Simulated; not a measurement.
# How long does PBE0 take for CH4InN?

CH4InN (SMILES C[NH][In]) has 7 atoms, and is taken here as neutral and with spin multiplicity 3, which need not be its ground state. A run at the PBE0/def2-TZVPD level (166 basis functions) finished in 29 s, on 1 thread of an Arm Neoverse V2. Every run below took under a minute.

Neighbour distances: In–N 2.10 Å, C–N 1.44 Å, N–H 1.02 Å, C–H 1.10 to 1.11 Å. Single point, run with an electronic-structure code. Settings: def2-TZVPD (166 functions); unrestricted; core potential. PBE0 took 29 s on 1 thread of an Arm Neoverse V2. Result: energy −285.22413 hartree.

Another geometry was used too. Neighbour distances: In–N 2.10 Å, C–N 1.45 Å, N–H 1.02 Å, C–H 1.09 to 1.10 Å. Single point, run with an electronic-structure code. Settings: def2-SVP (74 functions); unrestricted; no search from other starts; core potential. r²SCAN-D4 took 4.5 s on 1 thread of an Arm Neoverse V2. Result: energy −285.23707 hartree.

The PBE0/def2-TZVPD run was launched with `dft run input.yaml --threads 1 --pin off --max-ram 2610MiB --events-out events.jsonl --progress --plain --runs-dir runs`.

Each time is the wall time of a single run on a host shared with other jobs, which makes it rough. The program was a development build of December 2026, and later builds may differ in speed. Unless noted, its times include a search for a lower state from other starts. The results hold for the settings shown, and need not be converged.
